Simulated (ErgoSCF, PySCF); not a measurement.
# C8H10: results and run times by method

C8H10 has 18 atoms, and is taken here with a charge of +1 and with spin multiplicity 2. A run at the ωB97X-D3(BJ)/def2-TZVP level (308 basis functions) needed 3.1 min in PySCF, on 1 thread of an Intel Xeon. Every run below took under five minutes.

Neighbour distances: C–C 1.39 to 1.53 Å, C–H 1.09 to 1.10 Å. Single point, computed with PySCF 2.14.0 (with in-house routines). Settings: def2-TZVP (308 functions); unrestricted; density fitting. ωB97X-D3(BJ) took 3.1 min on 1 thread of an Intel Xeon. Result: energy −310.82436 hartree.

Another geometry was used too. Neighbour distances: C–C 1.39 to 1.53 Å, C–H 1.08 to 1.09 Å. Single point, run with ErgoSCF 3.8. Settings: pcseg-0 (92 functions); unrestricted. KT1 took 92 s on 1 thread of an Intel Xeon Platinum 8375C (Ice Lake). Result: energy −313.97117 hartree.

Each time is the wall time of a single run on a shared host, where other jobs can slow it. Results belong to these settings; their convergence is not shown here.
